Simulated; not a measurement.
# What r²SCAN and B3LYP cost for InH5Se

InH5Se (SMILES [SeH2+][InH3-]) has 7 atoms, and is taken here as neutral and with spin multiplicity 3, which need not be its ground state. A run at the B3LYP-D3(BJ)/def2-TZVP level (128 basis functions) finished in 14 s, on 4 threads of an Arm Neoverse V2. Every run below took under a minute.

Neighbour distances: In–Se 2.98 Å, In–H 1.73 Å, Se–H 1.47 Å. Single point, run with an electronic-structure code. Settings: def2-TZVP (128 functions); unrestricted; core potential. B3LYP-D3(BJ) took 14 s on 4 threads of an Arm Neoverse V2. Result: energy −2594.56632 hartree.

Another geometry was used too. Neighbour distances: In–Se 2.86 Å, In–H 1.69 to 1.70 Å, Se–H 1.45 Å. Single point, run with an electronic-structure code. Settings: def2-SVP (83 functions); unrestricted; no search from other starts; core potential. r²SCAN-D4 took 2.1 s on 2 threads of an Intel Xeon 6975P-C (Granite Rapids). Result: energy −2594.20763 hartree.

The B3LYP-D3(BJ)/def2-TZVP run was launched with `dft run in.yaml --threads 4 --pin off --events-out ev --progress --plain --max-ram 10444MiB`.

Each time is the wall time of a single run on a host shared with other jobs, which makes it rough. The times of the program are those of a development build of December 2026. Unless noted, its times include a search for a lower state from other starts. The results hold for the settings shown, and need not be converged.
